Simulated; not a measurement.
# What PBE and CCSD(T) cost for NaAlHCl

NaAlHCl (SMILES [Na][AlH][Cl]) has 4 atoms, and is taken here as neutral and with spin multiplicity 1. A run at the CCSD(T)/def2-TZVPP level (130 basis functions) needed 11 s, on 2 threads of an Arm Neoverse V1. Every run below took under a minute.

Neighbour distances: Al–Cl 2.16 Å, Na–Al 2.89 Å, Al–H 1.61 Å. Single points, computed with an electronic-structure code. Settings: def2-TZVPP (130 functions). Each one ran with 2 threads of an Arm Neoverse V1.

| Method | Energy (hartree) | Correlation energy (hartree) | HOMO–LUMO gap (eV) | Wall time | Notes |
| --- | --- | --- | --- | --- | --- |
| PBE-D4 | −865.15981 | – | – | 1.5 s |  |
| r²SCAN-D4 | −865.50885 | – | – | 3.5 s |  |
| B3LYP-D4 | −865.65793 | – | – | 2.4 s |  |
| PBE0-D4 | −865.23392 | – | 3.42 | 1.9 s |  |
| ωB97M-V | −865.54238 | – | – | 7.5 s |  |
| CCSD(T) | −864.42081 | −0.48701 | – | 11 s | 11 frozen orbitals |

At the same numerical settings on the same kind of machine, r²SCAN-D4 took about 2.4 times as long as PBE-D4, ωB97M-V about 5.2 times and CCSD(T) about 7.6 times.

The CCSD(T) run was launched with `dft run in.yaml --threads 2 --pin off --events-out ev --progress --plain --max-ram 4352MiB`.

Times are wall-clock times, each measured once on a host shared with other jobs, which makes it rough. The program was a development build of December 2026, and later builds may differ in speed. Unless noted, its times include a search for a lower state from other starts. Results belong to these settings; their convergence is not shown here.
